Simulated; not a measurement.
How long does r²SCAN take for MgB3H3O?

MgB3H3O has 8 atoms, and is taken here as neutral and with spin multiplicity 1. A run at the r²SCAN-D4/def2-SVP level (89 basis functions) finished in 2.6 s, on 1 thread of an Arm Neoverse V1.

Neighbour distances include: Mg–O 2.09 Å, Mg–B 2.06 Å, B–O 1.41 Å, B–B 1.56 to 2.04 Å. Single points, run with an electronic-structure code. Each one ran with 1 thread of an Arm Neoverse V1.

Method     Basis                    Energy (hartree)  Wall time  Notes
r²SCAN-D4  def2-SVP (89 functions)  −351.26256        2.6 s      no search from other starts
HF         STO-3G (32 functions)    −345.74082        0.18 s

No ratio is drawn from the two times, since the runs differ in settings.

The r²SCAN-D4/def2-SVP run was launched with:
    dft run input.yaml --threads 1 --pin off --max-ram 2610MiB --events-out events.jsonl --progress --plain --runs-dir runs

Each time is the wall time of a single run on a shared host, where other jobs can slow it. The times of the program are those of a development build of December 2026. Unless noted, its times include a search for a lower state from other starts. Results belong to these settings; their convergence is not shown here.
